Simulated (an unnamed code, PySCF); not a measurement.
# What CCSD(T) cost for C3H8GeSi

C3H8GeSi (SMILES [CH3][GeH2][C]#C[SiH3]) has 13 atoms, and is taken here as neutral and with spin multiplicity 1. A run at the CCSD(T)/def2-SVP level (132 basis functions) finished in 16 s in the unnamed code, on 4 threads of an Arm Neoverse V1.

Neighbour distances include: Ge–C 1.91 to 1.95 Å, Si–C 1.83 Å, C–C 1.22 Å, Ge–H 1.54 Å. NMR calculations, run with PySCF 2.14.0 (with in-house routines). Settings: density fitting. Each one ran with 1 thread of an Arm Neoverse V1.
- PBE (pcSseg-2, 326 functions): mean C shielding 103.2 ppm, mean H shielding 28.29 ppm, HOMO–LUMO gap 5.40 eV
- PBE0 (pcSseg-1, 156 functions; also field gradients and fields on a grid): mean C shielding 108.8 ppm, mean H shielding 28.45 ppm, HOMO–LUMO gap 7.54 eV

Neighbour distances include: Ge–C 1.91 to 1.95 Å, Si–C 1.83 Å, C–C 1.22 Å, Ge–H 1.54 Å. Single points, computed with the unnamed code. Hardware for each run: 4 threads of an Arm Neoverse V1.
- MP2 (def2-TZVPP, 295 functions; 17 frozen orbitals): 6.3 s; energy −2483.43951 hartree, correlation energy −0.86444 hartree
- CCSD(T) (def2-SVP, 132 functions; 17 frozen orbitals): 16 s; energy −2482.88007 hartree, correlation energy −0.80471 hartree

No cost ratio is given, since the runs differ in settings.

Another geometry was used too. Neighbour distances include: Ge–C 1.90 to 1.96 Å, Si–C 1.85 Å, C–C 1.21 Å, Ge–H 1.50 Å. Single point, computed with the unnamed code. Settings: def2-SVP (132 functions); no search from other starts. r²SCAN-D4 took 1.7 s on 4 threads of an Arm Neoverse V1. Result: energy −2485.01911 hartree.

The CCSD(T)/def2-SVP run was launched with `dft run input.yaml --threads 4 --pin off --max-ram 7830MiB --events-out events.jsonl --progress --plain --runs-dir runs`.

Times are wall-clock times, each measured once on a shared host, where other jobs can slow it. The unnamed code was a development build of December 2026, and later builds may differ in speed. Unless noted, its times include a search for a lower state from other starts. Results belong to these settings; their convergence is not shown here.
